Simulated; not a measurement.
# What PBE and r²SCAN cost for Pt63

The system is a supercell of composition Pt63. A run at the r²SCAN level (63 atoms, 3×3×3 k mesh) needed 2.3 min, on 8 threads of an Intel Xeon at 2.5 GHz (Skylake/Cascade Lake).

Starting cell: 63 atoms, edges of 10.122 Å, angles of 101.1°, 15.40 Å³ per atom. Relaxation of the atoms, run with an electronic-structure code. Settings: plane waves to 420 eV with PAW; a 3×3×3 k mesh; no spin polarisation. PBE took 28 min on 8 threads of an Intel Xeon Platinum 8175M (Skylake). Result: no gap.

Another structure of this composition: 63 atoms, edges of 10.976 Å, angles of 109.5°, 16.16 Å³ per atom. Single point with forces and stress, run with an electronic-structure code. Settings: plane waves to 500 eV with PAW; a 3×3×3 k mesh; no spin polarisation. r²SCAN took 2.3 min on 8 threads of an Intel Xeon at 2.5 GHz (Skylake/Cascade Lake). Result: no gap, pressure −7.9 GPa, largest force 0.263 eV/Å.

The r²SCAN run was launched with `dft run input.yaml --threads 8 --pin off --max-ram 26624MiB --backend cpu --events-out ev --progress --plain --runs-dir out`.

Each time is the wall time of a single run on a shared host, where other jobs can slow it. The times of the program are those of a development build of December 2026. The results hold for the settings shown, and need not be converged.
